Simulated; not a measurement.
# ScPd2Ga: results and run times by method

The system is a crystal of composition ScPd2Ga. A relaxation of cell and atoms at the r²SCAN level (4 atoms, 12×12×12 k mesh) took 72 s, on 1 thread of an Intel Xeon Platinum 8259CL (Cascade Lake). Every run below took under five minutes.

Starting cell: 4 atoms, space group Fm-3m, edges of 4.488 Å, angles of 60°, 15.98 Å³ per atom. Relaxations of cell and atoms, run with an electronic-structure code. Settings: a 12×12×12 k mesh; no spin polarisation.

| Method | Basis | Relaxed volume (Å³/atom) | Gap (eV) | Wall time | Hardware |
| --- | --- | --- | --- | --- | --- |
| PBE | PAW, 420 eV | 16.33 | none | 38 s | 1 thread, Arm Neoverse V1 |
| r²SCAN | PAW, 500 eV | 15.90 | none | 72 s | 1 thread, Intel Xeon Platinum 8259CL (Cascade Lake) |

No ratio is drawn from the two times, since the runs differ in hardware and settings.

The r²SCAN run was launched with `dft run input.yaml --threads 1 --pin off --max-ram 2560MiB --backend cpu --events-out ev --progress --plain --runs-dir out`.

Each time is the wall time of a single run on a shared host, where other jobs can slow it. The program was a development build of December 2026, and later builds may differ in speed. The results hold for the settings shown, and need not be converged.
